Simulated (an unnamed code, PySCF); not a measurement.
# What PBE and CCSD(T) cost for CHCl2

CHCl2 (SMILES Cl[CH-]Cl) has 4 atoms, and is taken here with a charge of −1 and with spin multiplicity 1. A run at the CCSD(T)/def2-TZVPPD level (156 basis functions) needed 17 s in the unnamed code, on 2 threads of an Arm Neoverse V2.

Neighbour distances: C–Cl 1.88 Å, C–H 1.10 Å. Single points, run with the unnamed code. Settings: def2-TZVPPD (156 functions). Hardware for each run: 2 threads of an Arm Neoverse V2.

| Method | Energy (hartree) | Correlation energy (hartree) | HOMO–LUMO gap (eV) | Wall time | Notes |
| --- | --- | --- | --- | --- | --- |
| PBE-D4 | −958.71631 | – | – | 1.3 s |  |
| r²SCAN-D4 | −959.05056 | – | – | 3.2 s |  |
| B3LYP-D4 | −959.17418 | – | – | 2.3 s |  |
| PBE0-D4 | −958.78583 | – | 4.26 | 1.9 s |  |
| ωB97M-V | −959.07262 | – | – | 6.5 s |  |
| CCSD(T) | −958.07230 | −0.62917 | – | 17 s | 11 frozen orbitals |

With matching settings and hardware, r²SCAN-D4 took about 2.4 times as long as PBE-D4, ωB97M-V about 5.0 times and CCSD(T) about 13 times.

Another geometry was used too. Neighbour distances: C–Cl 1.90 to 1.91 Å, C–H 1.11 Å. Single points, run with PySCF 2.14.0 (with in-house routines). Settings: ma-def2-TZVP (123 functions); density fitting. Each one ran with 1 thread of an Arm Neoverse V1.

| Method | Energy (hartree) | HOMO–LUMO gap (eV) |
| --- | --- | --- |
| PBE-D3(BJ) | −958.71549 | 2.75 |
| M06-L | −959.10945 | 3.27 |
| HF | −957.44235 | 8.63 |
| PBE0-D3(BJ) | −958.78469 | 4.43 |

No ratio to PBE-D3(BJ) is drawn for M06-L or PBE0-D3(BJ), because of different settings or a very short run. The highest filled level lies above zero in at least one run, where the extra charge is then held only by the finite basis.

The CCSD(T)/def2-TZVPPD run was launched with `dft run in.yaml --threads 2 --pin off --events-out ev --progress --plain --max-ram 4352MiB`.

Each time is the wall time of a single run on a shared host, where other jobs can slow it. The times of the unnamed code are those of a development build of December 2026. Unless noted, its times include a search for a lower state from other starts. Results belong to these settings; their convergence is not shown here.
